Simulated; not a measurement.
# The cost of calculations on LiGa31As32

The system is a supercell of composition LiGa31As32 with a charge of −1 per cell. A run at the HSE06 level (64 atoms, 1×1×1 shifted k mesh) took 1.7 min, on one NVIDIA GB200 GPU and 8 threads of an Arm Neoverse V2.

Cell: 64 atoms, edges of 11.320 Å, angles of 90°, 22.67 Å³ per atom. Single point with forces, populations and analysis of states, computed with an electronic-structure code. Settings: plane waves to 420 eV with PAW; a 1×1×1 shifted k mesh; spin-polarised; symmetry off. HSE06 took 1.7 min on one NVIDIA GB200 GPU and 8 threads of an Arm Neoverse V2. Result: largest force 0.246 eV/Å.

At one k point in this cell, the results of HSE06 may be off.

Starting cell: 64 atoms, edges of 11.320 Å, angles of 90°, 22.67 Å³ per atom. Its atoms' positions may differ from those above. Relaxation of the atoms, computed with an electronic-structure code. Further output: populations. Settings: plane waves to 420 eV with PAW; a 1×1×1 shifted k mesh; spin-polarised; symmetry off. PBEsol took 6.6 s on one NVIDIA GB200 GPU and 8 threads of an Arm Neoverse V2. Result: gap 0.01 eV, net moment 0.91 μB.

The HSE06 run was launched with `dft run in.yaml --threads 8 --pin off --max-ram 118750MiB --runs-dir r --events-out ev --progress --plain --backend cuda --devices 0, --max-vram 170GiB`.

Each time is the wall time of a single run on a host shared with other jobs, which makes it rough. Other jobs may have used the GPU too. The program was a development build of December 2026, and later builds may differ in speed. With spin, its times can include a search for a lower state. Gaps lie between the cell's highest filled and lowest empty level on the k mesh. The results hold for the settings shown, and need not be converged.
